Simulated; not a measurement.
# What r²SCAN and CCSD(T) cost for C4H5N3Si

C4H5N3Si (SMILES N#Cc1c[nH]c([SiH3])n1) has 13 atoms, and is taken here as neutral and with spin multiplicity 1. A run at the CCSD(T)/def2-SVP level (141 basis functions) needed 22 s, on 2 threads of an Intel Xeon 6975P-C (Granite Rapids). Every run below took under a minute.

Neighbour distances include: Si–C 1.88 Å, C–N 1.17 to 1.38 Å, C–C 1.39 to 1.42 Å, Si–H 1.49 to 1.50 Å. Single points, run with an electronic-structure code. Each run used 2 threads of an Intel Xeon 6975P-C (Granite Rapids).
- MP2 (def2-TZVPP, 329 functions; 12 frozen orbitals): 13 s; energy −608.10023 hartree, correlation energy −1.32835 hartree
- CCSD(T) (def2-SVP, 141 functions; 12 frozen orbitals): 22 s; energy −607.48547 hartree, correlation energy −1.17547 hartree

No ratio is drawn from the two times, since the runs differ in settings.

Another geometry was used too. Neighbour distances include: Si–C 1.88 Å, C–N 1.15 to 1.37 Å, C–C 1.38 to 1.41 Å, Si–H 1.46 to 1.47 Å. Single point, run with an electronic-structure code. Settings: def2-SVP (141 functions); no search from other starts. r²SCAN-D4 took 2.1 s on 2 threads of an Intel Xeon 6975P-C (Granite Rapids). Result: energy −608.62468 hartree, HOMO–LUMO gap 5.12 eV.

The CCSD(T)/def2-SVP run was launched with `dft run input.yaml --threads 2 --pin off --max-ram 5220MiB --events-out events.jsonl --progress --plain --runs-dir runs`.

Each time is the wall time of a single run on a host shared with other jobs, which makes it rough. The program was a development build of December 2026, and later builds may differ in speed. Unless noted, its times include a search for a lower state from other starts. Results belong to these settings; their convergence is not shown here.
